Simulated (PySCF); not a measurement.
# C4H7FGeO3S: results and run times by method

C4H7FGeO3S (SMILES CSC1(F)OC(=O)O[CH]1[GeH3]) has 17 atoms, and is taken here as neutral and with spin multiplicity 1. An NMR calculation at the CAM-B3LYP/def2-SVP level (197 basis functions) needed 67 s in PySCF, on 1 thread of an Arm Neoverse V1.

Neighbour distances include: Ge–C 1.99 Å, C–S 1.81 Å, C–F 1.40 Å, C–O 1.18 to 1.42 Å. NMR calculations, computed with PySCF 2.14.0 (with in-house routines). Settings: density fitting. Each one ran with 1 thread of an Arm Neoverse V1.
- CAM-B3LYP (def2-SVP, 197 functions): 67 s; mean C shielding 104.5 ppm, mean H shielding 28.62 ppm, HOMO–LUMO gap 10.18 eV
- mPW1PW91 (6-31G*, 176 functions; also field gradients): 43 s; mean C shielding 106.7 ppm, mean H shielding 29.04 ppm, HOMO–LUMO gap 7.59 eV

No ratio is drawn from the two times, since the runs differ in settings.

Each time is the wall time of a single run on a shared host, where other jobs can slow it. Results belong to these settings; their convergence is not shown here.
